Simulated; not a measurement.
# What PBE and CCSD(T) cost for HfZrO4

HfZrO4 has 6 atoms, and is taken here as neutral and with spin multiplicity 1. A run at the CCSD(T)/def2-TZVP level (204 basis functions) finished in 4.3 min, on 4 threads of an Arm Neoverse V1, building on an earlier run.

Neighbour distances: Hf–Zr 2.94 Å, Hf–O 1.91 Å, Zr–O 1.95 to 2.01 Å, O–O 1.46 Å. Single points, run with an electronic-structure code. Settings: def2-TZVP (204 functions); no search from other starts; core potential; started from an earlier run. Hardware for each run: 4 threads of an Arm Neoverse V1.

| Method | Energy (hartree) | Correlation energy (hartree) | HOMO–LUMO gap (eV) | Dipole (D) | Wall time | Notes |
| --- | --- | --- | --- | --- | --- | --- |
| PBE-D4 | −396.00307 | – | 1.17 | 3.70 | 2.9 s | also forces |
| B97M-V | −396.16992 | – | 1.23 | – | 11 s |  |
| r²SCAN-D4 | −396.15334 | – | 1.38 | – | 4.7 s |  |
| PBE0-D4 | −395.89935 | – | 2.52 | – | 3.9 s |  |
| ωB97M-V | −396.00581 | – | 6.03 | – | 13 s |  |
| CCSD(T) | −395.28212 | −1.58599 | – | – | 4.3 min | 4 frozen orbitals |

No ratio to PBE-D4 is drawn for the higher levels, since the runs differ in settings.

The CCSD(T) run was launched with `dft run in.yaml --threads 4 --pin off --events-out ev --progress --plain --max-ram 8704MiB`.

Each time is the wall time of a single run on a host shared with other jobs, which makes it rough. The times of the program are those of a development build of December 2026. Results belong to these settings; their convergence is not shown here.
